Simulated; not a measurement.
# What PBE and r²SCAN cost for Ta3Al2

The system is a crystal of composition Ta3Al2. A run at the r²SCAN level (5 atoms, 12×12×12 k mesh) needed 61 s, on 1 thread of an Arm Neoverse V1. Every run below took under five minutes.

Starting cell: 5 atoms, space group R-3m, edges of 4.969 Å, angles of 65.3°, 19.35 Å³ per atom. Relaxation of cell and atoms, computed with an electronic-structure code. Settings: plane waves to 420 eV with PAW; a 4×4×4 k mesh; no spin polarisation. PBE took 13 s on 1 thread of an Arm Neoverse V1. Result: relaxed volume 22.92 Å³/atom, no gap.

Another cell: 5 atoms, space group R-3m, edges of 5.337 Å, angles of 51.8°, 17.33 Å³ per atom. Single point with forces and stress, run with an electronic-structure code. Settings: plane waves to 500 eV with PAW; a 12×12×12 k mesh; no spin polarisation. r²SCAN took 61 s on 1 thread of an Arm Neoverse V1. Result: no gap, pressure −2.5 GPa, largest force 0.106 eV/Å.

The r²SCAN run was launched with `dft run input.yaml --threads 1 --pin off --max-ram 2560MiB --backend cpu --events-out ev --progress --plain --runs-dir out`.

Each time is the wall time of a single run on a host shared with other jobs, which makes it rough. The times of the program are those of a development build of December 2026. Results belong to these settings; their convergence is not shown here.
